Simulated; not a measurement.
# CH6O2 at 11 levels of theory: results, times and hardware

CH6O2 (SMILES CO.O) has 9 atoms, and is taken here as neutral and with spin multiplicity 1. A run at the CCSD(T)/def2-TZVPPD level (219 basis functions) finished in 56 s, on 4 threads of an Arm Neoverse V1. Every run below took under five minutes.

Neighbour distances: C–O 1.40 Å, O–H 0.96 to 0.97 Å, C–H 1.09 to 1.10 Å. No bond of normal length joins H2O and CH4O, which come within 1.90 Å. Single points, computed with an electronic-structure code. Hardware for each run: 4 threads of an Arm Neoverse V1.

| Method | Basis | Energy (hartree) | Correlation energy (hartree) | HOMO–LUMO gap (eV) | Wall time | Notes |
| --- | --- | --- | --- | --- | --- | --- |
| BLYP-D4 | def2-TZVPPD (219 functions) | −192.20139 | – | – | 1.4 s |  |
| PBE-D4 | def2-TZVPPD (219 functions) | −192.02811 | – | – | 1.2 s |  |
| B97M-V | def2-TZVPPD (219 functions) | −192.19455 | – | – | 5.5 s |  |
| r²SCAN-D4 | def2-TZVPPD (219 functions) | −192.14171 | – | – | 2.4 s |  |
| HF | STO-3G (21 functions) | −188.51989 | – | – | 0.10 s |  |
| B3LYP-D4 | def2-TZVPPD (219 functions) | −192.26077 | – | – | 1.8 s |  |
| HSE06-D4 | def2-TZVPPD (219 functions) | −192.02504 | – | – | 1.8 s |  |
| PBE0-D4 | def2-TZVPPD (219 functions) | −192.03480 | – | 6.95 | 1.7 s |  |
| B2PLYP | def2-TZVPPD (219 functions) | −192.10899 | – | – | 3.2 s | 3 frozen orbitals |
| MP2 | def2-QZVPPD (393 functions) | −191.91836 | −0.74537 | – | 11 s | 3 frozen orbitals |
| CCSD(T) | def2-TZVPPD (219 functions) | −191.90772 | −0.74302 | – | 56 s | 3 frozen orbitals |

At the same numerical settings on the same kind of machine, PBE0-D4/def2-TZVPPD took about 1.4 times as long as PBE-D4/def2-TZVPPD, B2PLYP/def2-TZVPPD about 2.7 times and CCSD(T)/def2-TZVPPD about 46 times. No ratio to PBE-D4/def2-TZVPPD is drawn for MP2/def2-QZVPPD, since the runs differ in settings.

Neighbour distances at the start: C–O 1.43 Å, O–H 0.97 to 0.99 Å, C–H 1.11 Å. No bond of normal length joins CH4O and H2O, which come within 1.90 Å. Geometry optimisations, run with an electronic-structure code.

| Method | Basis | Energy (hartree) | Dipole (D) | Wall time | Hardware | Notes |
| --- | --- | --- | --- | --- | --- | --- |
| PBE-D4 | def2-SVP (72 functions) | −191.77827 | 1.87 | 8.3 s | 2 threads, AMD EPYC (Zen 3) |  |
| r²SCAN-D4 | def2-TZVPP (177 functions) | −192.13953 | 1.96 | 32 s | 4 threads, Arm Neoverse V2 |  |
| B3LYP-D4 | def2-TZVPP (177 functions) | −192.25811 | 2.63 | 33 s | 4 threads, Arm Neoverse V2 |  |
| B2PLYP | def2-TZVPP (177 functions) | −192.10520 | – | 2.4 min | 4 threads, Intel Xeon Platinum 8375C (Ice Lake) | 3 frozen orbitals |

No ratio to PBE-D4/def2-SVP is drawn for r²SCAN-D4/def2-TZVPP, B3LYP-D4/def2-TZVPP or B2PLYP/def2-TZVPP, since the runs differ in hardware and settings.

The CCSD(T)/def2-TZVPPD run was launched with `dft run in.yaml --threads 4 --pin off --events-out ev --progress --plain --max-ram 9574MiB`.

Times are wall-clock times, each measured once on a host shared with other jobs, which makes it rough. The program was a development build of December 2026, and later builds may differ in speed. Unless noted, its times include a search for a lower state from other starts. The results hold for the settings shown, and need not be converged.
